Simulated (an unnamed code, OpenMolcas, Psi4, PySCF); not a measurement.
# Timings for CH5FOSi: PBE, B3LYP and more

CH5FOSi (SMILES CO[SiH2]F) has 9 atoms, and is taken here as neutral and with spin multiplicity 1. An NMR calculation at the B3LYP/pcSseg-2 level (221 basis functions) finished in PySCF, on 1 thread of an Arm Neoverse V2.

Neighbour distances include: Si–F 1.60 Å, Si–O 1.62 Å, C–O 1.41 Å, Si–H 1.47 to 1.48 Å. Single points, run with the unnamed code. Settings: def2-SVP (85 functions). Each one ran with 1 thread of an Arm Neoverse V2.

| Method | Energy (hartree) | Correlation energy (hartree) | HOMO–LUMO gap (eV) | Wall time | Notes |
| --- | --- | --- | --- | --- | --- |
| PBE | −505.10392 | – | 7.58 | 6.3 s |  |
| revPBE | −505.35457 | – | 7.67 | 6.3 s |  |
| r²SCAN | −505.36140 | – | 8.44 | 12 s |  |
| HF | −503.84395 | – | 17.36 | 2.4 s |  |
| B3LYP | −505.51807 | – | 9.62 | 7.2 s |  |
| PBE0 | −505.14579 | – | 10.15 | 7.8 s |  |
| ωB97X | −505.43891 | – | 14.79 | 26 s |  |
| B2PLYP | −505.18113 | – | – | 11 s | 8 frozen orbitals |
| MP2 | −504.45259 | −0.60865 | – | 2.8 s | 8 frozen orbitals |
| RPA@PBE | −504.77561 | −0.97162 | – | 11 s | 8 frozen orbitals |
| CCSD(T) | −504.50246 | −0.65851 | – | 21 s | 8 frozen orbitals |

At the same numerical settings on the same kind of machine, B2PLYP took about 1.8 times as long as PBE, MP2 about 0.45 times and RPA@PBE about 1.7 times. A ratio under one can come from fewer iterations or a quieter host. No ratio to PBE is drawn for CCSD(T), since the runs differ in settings. MP2 gives 92 % of the correlation energy of CCSD(T).

The geometry is the same as above. Single points, computed with Psi4 1.11. Settings: def2-SVP (85 functions).

| Method | Energy (hartree) | Correlation energy (hartree) | HOMO–LUMO gap (eV) | Dipole (D) | Hardware | Notes |
| --- | --- | --- | --- | --- | --- | --- |
| PBE | −505.10392 | – | 7.58 | 1.55 | 1 thread, AMD EPYC 7R43 (Zen 3) | also forces |
| r²SCAN | −505.36139 | – | 8.44 | 1.64 | 1 thread, Intel Xeon Platinum 8259CL (Cascade Lake) |  |
| HF | −503.84395 | – | 17.36 | 1.88 | 1 thread, Intel Xeon Platinum 8375C (Ice Lake) |  |
| PBE0 | −505.14579 | – | 10.16 | 1.66 | 1 thread, Intel Xeon Platinum 8259CL (Cascade Lake) | also forces |
| B2PLYP | −505.18109 | – | – | – | 1 thread, AMD EPYC 7R43 (Zen 3) | 8 frozen orbitals; density fitting for correlation |
| MP2 | −504.45259 | −0.60865 | – | – | 1 thread, Intel Xeon Platinum 8375C (Ice Lake) | 8 frozen orbitals |
| MP3 | −504.47737 | −0.63343 | – | – | 1 thread, Intel Xeon Platinum 8259CL (Cascade Lake) | 8 frozen orbitals |
| CCSD | −504.48951 | −0.64557 | – | – | 1 thread, Intel Xeon Platinum 8375C (Ice Lake) | 8 frozen orbitals |

MP2 gives 94 % of the correlation energy of CCSD.

Another geometry was used too. Neighbour distances include: Si–F 1.62 Å, Si–O 1.64 Å, C–O 1.40 Å, Si–H 1.48 to 1.49 Å. NMR calculations, computed with PySCF 2.14.0 (with in-house routines). Settings: pcSseg-2 (221 functions); density fitting. Each one ran with 1 thread of an Arm Neoverse V2.

| Method | Mean C shielding (ppm) | Mean H shielding (ppm) | HOMO–LUMO gap (eV) |
| --- | --- | --- | --- |
| PBE | 122.2 | 26.79 | 6.85 |
| B3LYP | 123.4 | 27.16 | 8.75 |

Neighbour distances include: Si–F 1.60 Å, Si–O 1.62 Å, C–O 1.41 Å, Si–H 1.47 to 1.48 Å. Single points, computed with OpenMolcas 26.06. Settings: def2-SVP (85 functions). Each run used 1 thread of an Intel Xeon Platinum 8259CL (Cascade Lake).

| Method | Energy (hartree) | Correlation energy (hartree) | HOMO–LUMO gap (eV) | Dipole (D) | Notes |
| --- | --- | --- | --- | --- | --- |
| PBE | −505.10392 | – | 7.58 | 1.55 | also forces |
| r²SCAN | −505.36141 | – | 8.44 | 1.64 | also forces |
| HF | −503.84395 | – | 17.36 | 1.88 | also forces |
| PBE0 | −505.14579 | – | 10.16 | 1.66 | also forces |
| B2PLYP | −505.18113 | – | – | – | 8 frozen orbitals |
| MP2 | −504.45259 | −0.60865 | – | – | 8 frozen orbitals |
| CCSD(T) | −504.50246 | −0.65851 | – | – | 8 frozen orbitals |

MP2 gives 92 % of the correlation energy of CCSD(T).

The CCSD(T)/def2-SVP (OpenMolcas) run was launched with `pymolcas mol.input > mol.log`.

Each time is the wall time of a single run on a shared host, where other jobs can slow it. The times of the unnamed code are those of a development build of December 2026. Unless noted, its times include a search for a lower state from other starts. Results belong to these settings; their convergence is not shown here.
